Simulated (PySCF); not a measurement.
# What ωB97X-D and PBE0 cost for C4H6BCl3O2

C4H6BCl3O2 (SMILES ClC(Cl)(Cl)C1COBOC1) has 16 atoms, and is taken here as neutral and with spin multiplicity 1. An NMR calculation at the PBE0/pcSseg-1 level (221 basis functions) finished in 89 s in PySCF, on 1 thread of an Arm Neoverse N1. Every run below took under five minutes.

Neighbour distances include: C–Cl 1.78 to 1.79 Å, C–O 1.41 Å, B–O 1.36 Å, C–C 1.52 to 1.53 Å. NMR calculations, run with PySCF 2.14.0 (with in-house routines). Settings: pcSseg-1 (221 functions); density fitting. Each run used 1 thread of an Arm Neoverse N1.

| Method | Mean C shielding (ppm) | Mean H shielding (ppm) | HOMO–LUMO gap (eV) | Wall time | Notes |
| --- | --- | --- | --- | --- | --- |
| PBE0 | 107.8 | 27.40 | 7.54 | 89 s | also field gradients |
| ωB97X-D | 108.9 | 27.57 | 11.27 | 1.8 min |  |

No cost ratio is given, since the runs differ in settings.

Times are wall-clock times, each measured once on a host shared with other jobs, which makes it rough. The results hold for the settings shown, and need not be converged.
